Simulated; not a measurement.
# Timings for H2IBr: PBE, CCSD(T) and more

H2IBr has 4 atoms, and is taken here as neutral and with spin multiplicity 1. A run at the CCSD(T)/def2-TZVPD level (134 basis functions) finished in 77 s, on 1 thread of an Intel Xeon at 2.5 GHz (Skylake/Cascade Lake). Every run below took under five minutes.

Neighbour distances: I–Br 2.45 Å. No bond of normal length joins H, H and IBr, which come within 0.78 Å. Single points, run with an electronic-structure code. Settings: core potential. Each one ran with 1 thread of an Intel Xeon at 2.5 GHz (Skylake/Cascade Lake).

| Method | Basis | Energy (hartree) | Correlation energy (hartree) | Wall time | Notes |
| --- | --- | --- | --- | --- | --- |
| PBE-D4 | def2-SVP (68 functions) | −2872.30951 | – | 2.6 s |  |
| RPBE | def2-SVP (68 functions) | −2872.61775 | – | 2.1 s |  |
| B97M-V | def2-SVP (68 functions) | −2872.23591 | – | 7.2 s |  |
| HF | def2-SVP (68 functions) | −2869.87932 | – | 2.4 s |  |
| B3LYP | def2-SVP (68 functions) | −2872.83819 | – | 3.9 s |  |
| HSE06-D3(BJ) | def2-SVP (68 functions) | −2872.42735 | – | 4.2 s |  |
| ωB97X | def2-SVP (68 functions) | −2872.78375 | – | 7.5 s |  |
| B2PLYP | def2-SVP (68 functions) | −2872.02432 | – | 5.4 s | 13 frozen orbitals |
| MP2 | def2-SVP (68 functions) | −2870.25323 | −0.37392 | 3.3 s | 13 frozen orbitals |
| RPA@PBE | def2-SVP (68 functions) | −2870.43400 | −0.57429 | 5.1 s | 13 frozen orbitals |
| CCSD(T) | def2-SVP (68 functions) | −2870.28010 | −0.40079 | 8.8 s | 13 frozen orbitals |
| CCSD(T) | def2-TZVPD (134 functions) | −2871.01918 | −0.80567 | 77 s | 13 frozen orbitals |

On like hardware and at like settings, B2PLYP/def2-SVP took about 2.6 times as long as RPBE/def2-SVP, MP2/def2-SVP about 1.6 times and RPA@PBE/def2-SVP about 2.4 times. No ratio to RPBE/def2-SVP is drawn for CCSD(T)/def2-SVP or CCSD(T)/def2-TZVPD, since the runs differ in settings. MP2/def2-SVP gives 93 % of the correlation energy of CCSD(T)/def2-SVP.

The CCSD(T)/def2-TZVPD run was launched with `dft run input.yaml --threads 1 --pin off --max-ram 2610MiB --events-out events.jsonl --progress --plain --runs-dir runs`.

Times are wall-clock times, each measured once on a host shared with other jobs, which makes it rough. The times of the program are those of a development build of December 2026. Unless noted, its times include a search for a lower state from other starts. The results hold for the settings shown, and need not be converged.
